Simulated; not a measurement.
# Cu3Sn3: results and run times by method

Cu3Sn3 has 6 atoms, and is taken here as neutral and with spin multiplicity 2. A run at the PBE-QIDH/def2-SVP level (171 basis functions) finished in 22 s, on 4 threads of an Intel Xeon at 2.6 GHz, building on an earlier run.

Neighbour distances: Sn–Sn 2.81 to 2.95 Å, Cu–Sn 2.56 to 2.81 Å, Cu–Cu 2.46 to 2.52 Å. Single points, run with an electronic-structure code. Settings: def2-SVP (171 functions); unrestricted; no search from other starts; core potential; started from an earlier run. Each run used 4 threads of an Intel Xeon at 2.6 GHz.
- PBE-D4 (also forces): 7.0 s; energy −5563.21506 hartree, dipole 2.38 D
- r²SCAN-D4: 14 s; energy −5564.14159 hartree
- BHLYP-D4: 13 s; energy −5563.52932 hartree
- PBE0-D4: 16 s; energy −5563.21835 hartree
- PBE-QIDH (39 frozen orbitals): 22 s; energy −5561.40101 hartree

No ratio to PBE-D4 is drawn for the higher levels, since the runs differ in settings.

The PBE-QIDH run was launched with `dft run in.yaml --threads 4 --pin off --events-out ev --progress --plain --max-ram 4787MiB`.

Each time is the wall time of a single run on a shared host, where other jobs can slow it. The program was a development build of December 2026, and later builds may differ in speed. Results belong to these settings; their convergence is not shown here.
